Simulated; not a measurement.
# InSi3H4F: results and run times by method

InSi3H4F has 9 atoms, and is taken here as neutral and with spin multiplicity 1. A run at the CCSD(T)/def2-SVP level (114 basis functions) finished in 13 s, on 2 threads of an Intel Xeon Platinum 8259CL (Cascade Lake). Every run below took under a minute.

Neighbour distances: In–Si 2.78 Å, Si–Si 2.31 Å, Si–F 1.65 Å, Si–H 1.50 Å. Single points, run with an electronic-structure code. Settings: core potential. Each run used 2 threads of an Intel Xeon Platinum 8259CL (Cascade Lake).

| Method | Basis | Energy (hartree) | Correlation energy (hartree) | HOMO–LUMO gap (eV) | Dipole (D) | Wall time | Notes |
| --- | --- | --- | --- | --- | --- | --- | --- |
| PBE0 | def2-SVPD (159 functions) | −1160.09532 | – | 3.45 | 1.92 | 8.1 s | also forces |
| MP2 | def2-TZVPP (263 functions) | −1158.75822 | −0.89670 | – | – | 15 s | 20 frozen orbitals |
| CCSD(T) | def2-SVP (114 functions) | −1158.05140 | −0.63258 | – | – | 13 s | 20 frozen orbitals |

No ratio to PBE0/def2-SVPD is drawn for MP2/def2-TZVPP or CCSD(T)/def2-SVP, since the runs differ in settings.

The CCSD(T)/def2-SVP run was launched with `dft run input.yaml --threads 2 --pin off --max-ram 4350MiB --events-out events.jsonl --progress --plain --runs-dir runs`.

Each time is the wall time of a single run on a host shared with other jobs, which makes it rough. The program was a development build of December 2026, and later builds may differ in speed. Unless noted, its times include a search for a lower state from other starts. The results hold for the settings shown, and need not be converged.
